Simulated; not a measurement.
Timings for H2SO2: PBE, CCSD(T) and more

H2SO2 (SMILES O=S=O.[H][H]) has 5 atoms, and is taken here as neutral and with spin multiplicity 1. A run at the CCSD(T)/def2-TZVPPD level (165 basis functions) finished in 35 s, on 2 threads of an Intel Xeon Platinum 8259CL (Cascade Lake).

Neighbour distances: S–O 1.43 Å, H–H 0.75 Å. No bond of normal length joins H2 and SO2, which come within 2.84 Å. Single points, run with an electronic-structure code. Each run used 2 threads of an Intel Xeon Platinum 8259CL (Cascade Lake).

Method     Basis                        Energy (hartree)  Correlation energy (hartree)  Wall time  Notes
PBE-D4     def2-TZVPPD (165 functions)  −549.57324        –                             2.3 s
revPBE-D4  def2-TZVPPD (165 functions)  −549.78750        –                             2.5 s
B97M-V     def2-TZVPPD (165 functions)  −549.73497        –                             8.5 s
r²SCAN-D4  def2-TZVPPD (165 functions)  −549.79004        –                             2.7 s
HF         STO-3G (21 functions)        −541.71959        –                             0.15 s
B3LYP-D4   def2-TZVPPD (165 functions)  −549.90922        –                             3.3 s
HSE06-D4   def2-TZVPPD (165 functions)  −549.57129        –                             3.9 s
ωB97M-V    def2-TZVPPD (165 functions)  −549.82026        –                             9.5 s
B2PLYP     def2-TZVPPD (165 functions)  −549.67154        –                             7.0 s      7 frozen orbitals
MP2        def2-QZVPPD (277 functions)  −549.20108        −0.74286                      18 s       7 frozen orbitals
CCSD(T)    def2-TZVPPD (165 functions)  −549.16491        −0.72628                      35 s       7 frozen orbitals

On like hardware and at like settings, ωB97M-V/def2-TZVPPD took about 4.1 times as long as PBE-D4/def2-TZVPPD, B2PLYP/def2-TZVPPD about 3.0 times and CCSD(T)/def2-TZVPPD about 15 times. No ratio to PBE-D4/def2-TZVPPD is drawn for MP2/def2-QZVPPD, since the runs differ in settings.

The CCSD(T)/def2-TZVPPD run was launched with:
    dft run in.yaml --threads 2 --pin off --events-out ev --progress --plain --max-ram 5222MiB

Each time is the wall time of a single run on a shared host, where other jobs can slow it. The times of the program are those of a development build of December 2026. Unless noted, its times include a search for a lower state from other starts. Results belong to these settings; their convergence is not shown here.
